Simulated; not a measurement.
# CuSn8O16 at 4 levels of theory: results, times and hardware

The system is a supercell of composition CuSn8O16 with a charge of +1 per cell. A run at the HSE06 level (25 atoms, 1×1×1 shifted k mesh) took 17 s, on 8 threads of an Intel Xeon Platinum 8259CL (Cascade Lake). Every run below took under a minute.

Cell: 25 atoms, edges of 6.827, 6.827 and 6.476 Å, angles of 90°, 12.07 Å³ per atom. Single points with forces, computed with an electronic-structure code. Settings: no spin polarisation. Each run used 8 threads of an Intel Xeon Platinum 8259CL (Cascade Lake).
- LDA (plane waves to 420 eV with PAW (an earlier set); 1×1×1 shifted mesh): 1.9 s; gap 1.08 eV, largest force 0.504 eV/Å
- PBE (plane waves to 420 eV with PAW (an earlier set); 2×2×2 shifted mesh): 4.3 s; gap 0.94 eV, largest force 0.090 eV/Å
- r²SCAN (plane waves to 500 eV with PAW (an earlier set); 1×1×1 shifted mesh): 3.0 s; gap 1.31 eV, largest force 0.222 eV/Å
- HSE06 (plane waves to 420 eV with PAW (an earlier set); 1×1×1 shifted mesh): 17 s; gap 2.38 eV, largest force 0.197 eV/Å

At the same numerical settings on the same kind of machine, HSE06 took about 9.0 times as long as LDA. No ratio to LDA is drawn for r²SCAN, since the runs differ in settings. The gap is 1.30 eV wider with HSE06 than with LDA.

The HSE06 run was launched with `dft run input.yaml --threads 8 --pin off --max-ram 19783MiB --backend cpu --events-out ev --progress --plain --runs-dir out`.

Each time is the wall time of a single run on a shared host, where other jobs can slow it. The times of the program are those of a development build of December 2026. Gaps lie between the cell's highest filled and lowest empty level on the k mesh. The 1×1×1 mesh is coarse, and a denser one would cost more. The results hold for the settings shown, and need not be converged.
